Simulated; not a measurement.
# ZrTi18H2O37Cl4: results and run times by method

The system is a slab of composition ZrTi18H2O37Cl4. A run at the HSE06-D3(BJ) level (62 atoms, 3×2×1 k mesh) needed 52 s, on one NVIDIA H100 GPU and 4 threads of an AMD EPYC 7R13 (Zen 3).

Cell: 62 atoms, edges of 6.497, 8.877 and 24.527 Å, angles of 90°. Single points, run with an electronic-structure code. Settings: a 3×2×1 k mesh; no spin polarisation. Each one ran with one NVIDIA H100 GPU and 4 threads of an AMD EPYC 7R13 (Zen 3).

| Method | Basis | Gap (eV) | Largest force (eV/Å) | Wall time | Notes |
| --- | --- | --- | --- | --- | --- |
| PBE-D3(BJ) | PAW, 420 eV | 1.55 | 2.948 | 5.1 s | also forces |
| RPBE | PAW, 420 eV | 1.57 | 3.097 | 7.1 s | also forces |
| r²SCAN+rVV10 | PAW, 500 eV | 1.80 | 3.205 | 14 s | also forces |
| HSE06-D3(BJ) | PAW, 420 eV | 2.83 | – | 52 s |  |

No ratio to PBE-D3(BJ) is drawn for r²SCAN+rVV10 or HSE06-D3(BJ), since the runs differ in settings. The gap is 1.28 eV wider with HSE06-D3(BJ) than with PBE-D3(BJ). The forces show that the atoms are well away from equilibrium.

Each time is the wall time of a single run on a host shared with other jobs, which makes it rough. Other jobs may have used the GPU too. The program was a development build of December 2026, and later builds may differ in speed. Gaps lie between the cell's highest filled and lowest empty level on the k mesh. Results belong to these settings; their convergence is not shown here.
